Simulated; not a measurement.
# AlSi: results and run times by method

AlSi has 2 atoms, and is taken here with a charge of +1 and with spin multiplicity 5, which need not be its ground state. A run at the CCSDT(Q)/cc-pVTZ level (68 basis functions) needed 25 s, on 1 thread of an Arm Neoverse V2. Every run below took under a minute.

Neighbour distances: Al–Si 2.42 Å. Single points, computed with an electronic-structure code.

| Method | Basis | Energy (hartree) | Correlation energy (hartree) | Wall time | Hardware | Notes |
| --- | --- | --- | --- | --- | --- | --- |
| PBE | cc-pVTZ (68 functions) | −531.20566 | – | 1.2 s | 1 thread, Arm Neoverse V2 | unrestricted |
| r²SCAN | cc-pVTZ (68 functions) | −531.44009 | – | 3.9 s | 1 thread, Arm Neoverse V2 | unrestricted |
| HF | cc-pVTZ (68 functions) | −530.49680 | – | 0.87 s | 1 thread, Arm Neoverse V2 | unrestricted |
| B3LYP | cc-pVTZ (68 functions) | −531.51583 | – | 1.6 s | 1 thread, Arm Neoverse V2 | unrestricted |
| PBE0 | cc-pVTZ (68 functions) | −531.25308 | – | 1.6 s | 1 thread, Arm Neoverse V2 | unrestricted |
| ωB97M-V | cc-pVTZ (68 functions) | −531.44237 | – | 7.5 s | 1 thread, Arm Neoverse V2 | unrestricted |
| B2PLYP | cc-pVTZ (68 functions) | −531.24796 | – | 2.5 s | 1 thread, Arm Neoverse V2 | 10 frozen orbitals; unrestricted |
| RPA@PBE | cc-pVTZ (68 functions) | −530.68889 | −0.21223 | 2.6 s | 1 thread, Arm Neoverse V2 | 10 frozen orbitals; unrestricted |
| MRCISD+Q(6,7) | cc-pVDZ (36 functions) | −530.57582 | – | 2.1 s | 1 thread, Arm Neoverse V2 | frozen core; restricted open-shell; density fitting |
| CCSD(T) | cc-pVTZ (68 functions) | −530.60574 | −0.10892 | 2.8 s | 1 thread, Arm Neoverse V2 | 10 frozen orbitals; unrestricted |
| CCSD(T) | def2-QZVPP (140 functions) | −530.61639 | −0.11411 | 7.0 s | 4 threads, Arm Neoverse V1 | 10 frozen orbitals; unrestricted |
| CCSDT | cc-pVDZ (36 functions) | −530.57616 | −0.09389 | 11 s | 1 thread, Arm Neoverse N1 | 10 frozen orbitals; unrestricted; no search from other starts; also forces |
| CCSDT(Q) | cc-pVTZ (68 functions) | −530.60799 | −0.11117 | 25 s | 1 thread, Arm Neoverse V2 | 10 frozen orbitals; unrestricted |
| full CI | cc-pVDZ (36 functions) | −530.57648 | – | 45 s | 1 thread, Arm Neoverse N1 | 10 frozen orbitals; restricted open-shell |

No ratio to PBE/cc-pVTZ is drawn for the higher levels, because of different hardware or settings or searches for a lower state. CCSDT(Q)/cc-pVTZ lies 2.25 millihartree below CCSD(T)/cc-pVTZ. The T1 diagnostic reaches 0.062, so coupled cluster is less dependable here than usual.

The CCSDT(Q)/cc-pVTZ run was launched with `dft run in.yaml --threads 1 --pin off --events-out ev --progress --plain --max-ram 2393MiB`.

Times are wall-clock times, each measured once on a host shared with other jobs, which makes it rough. The program was a development build of December 2026, and later builds may differ in speed. Unless noted, its times include a search for a lower state from other starts. The results hold for the settings shown, and need not be converged.
